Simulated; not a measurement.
# How long does r²SCAN take for Si2H5S?

Si2H5S (SMILES [SiH2][SiH2]S) has 8 atoms, and is taken here as neutral and with spin multiplicity 2. A run at the r²SCAN-D4/def2-SVP level (79 basis functions) finished in 2.0 s, on 1 thread of an Intel Xeon 6975P-C (Granite Rapids).

Neighbour distances: Si–S 2.18 Å, Si–Si 2.28 Å, S–H 1.33 Å, Si–H 1.46 Å. Single points, run with an electronic-structure code. Settings: unrestricted. Each one ran with 1 thread of an Intel Xeon 6975P-C (Granite Rapids).

| Method | Basis | Energy (hartree) | Wall time | Notes |
| --- | --- | --- | --- | --- |
| r²SCAN-D4 | def2-SVP (79 functions) | −979.76426 | 2.0 s | no search from other starts |
| HF | STO-3G (32 functions) | −967.26083 | 0.16 s |  |

No cost ratio is given, since the runs differ in settings.

The r²SCAN-D4/def2-SVP run was launched with `dft run input.yaml --threads 1 --pin off --max-ram 2610MiB --events-out events.jsonl --progress --plain --runs-dir runs`.

Each time is the wall time of a single run on a host shared with other jobs, which makes it rough. The program was a development build of December 2026, and later builds may differ in speed. Unless noted, its times include a search for a lower state from other starts. Results belong to these settings; their convergence is not shown here.
